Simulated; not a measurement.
# What HF and r²SCAN cost for C2H4BLi

C2H4BLi has 8 atoms, and is taken here with a charge of +1 and with spin multiplicity 2. A run at the r²SCAN-D4/def2-SVP level (71 basis functions) needed 2.2 s, on 2 threads of an Arm Neoverse V1. Every run below took under ten seconds.

Neighbour distances include: C–C 1.36 Å, B–C 1.47 Å, Li–C 2.48 Å, Li–B 2.22 Å. Single points, computed with an electronic-structure code. Settings: unrestricted. Each run used 2 threads of an Arm Neoverse V1.

| Method | Basis | Energy (hartree) | Wall time | Notes |
| --- | --- | --- | --- | --- |
| r²SCAN-D4 | def2-SVP (71 functions) | −110.51614 | 2.2 s | no search from other starts |
| HF | STO-3G (24 functions) | −108.59264 | 0.12 s |  |

No ratio is drawn from the two times, since the runs differ in settings. ⟨S²⟩ of the unrestricted determinant reaches 0.96, against 0.75 for a pure spin state.

The r²SCAN-D4/def2-SVP run was launched with `dft run input.yaml --threads 2 --pin off --max-ram 4350MiB --events-out events.jsonl --progress --plain --runs-dir runs`.

Each time is the wall time of a single run on a host shared with other jobs, which makes it rough. The program was a development build of December 2026, and later builds may differ in speed. Unless noted, its times include a search for a lower state from other starts. The results hold for the settings shown, and need not be converged.
